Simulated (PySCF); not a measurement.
# C5H4F2 at 4 levels of theory: results, times and hardware

C5H4F2 (SMILES CC#CC(F)=CF) has 11 atoms, and is taken here as neutral and with spin multiplicity 1. An NMR calculation at the B3LYP/pcSseg-1 level (139 basis functions) needed 10 s in PySCF, on 1 thread of an AMD EPYC 7R43 (Zen 3).

Neighbour distances: C–F 1.32 to 1.34 Å, C–C 1.21 to 1.45 Å, C–H 1.09 to 1.10 Å. NMR calculations, run with PySCF 2.14.0 (with in-house routines). Settings: pcSseg-1 (139 functions); density fitting. Hardware for each run: 1 thread of an AMD EPYC 7R43 (Zen 3).
- B97-D: 17 s; mean C shielding 84.6 ppm, mean H shielding 27.83 ppm, HOMO–LUMO gap 4.05 eV
- B3LYP: 10 s; mean C shielding 81.2 ppm, mean H shielding 27.83 ppm, HOMO–LUMO gap 5.62 eV
- LC-ωPBE: 20 s; mean C shielding 88.2 ppm, mean H shielding 27.91 ppm, HOMO–LUMO gap 10.81 eV
- PBE0: 9.6 s; mean C shielding 86.4 ppm, mean H shielding 27.71 ppm, HOMO–LUMO gap 6.04 eV

At the same numerical settings on the same kind of machine, PBE0 took about 0.56 times as long as B97-D. A ratio under one can come from fewer iterations or a quieter host.

Times are wall-clock times, each measured once on a shared host, where other jobs can slow it. Results belong to these settings; their convergence is not shown here.
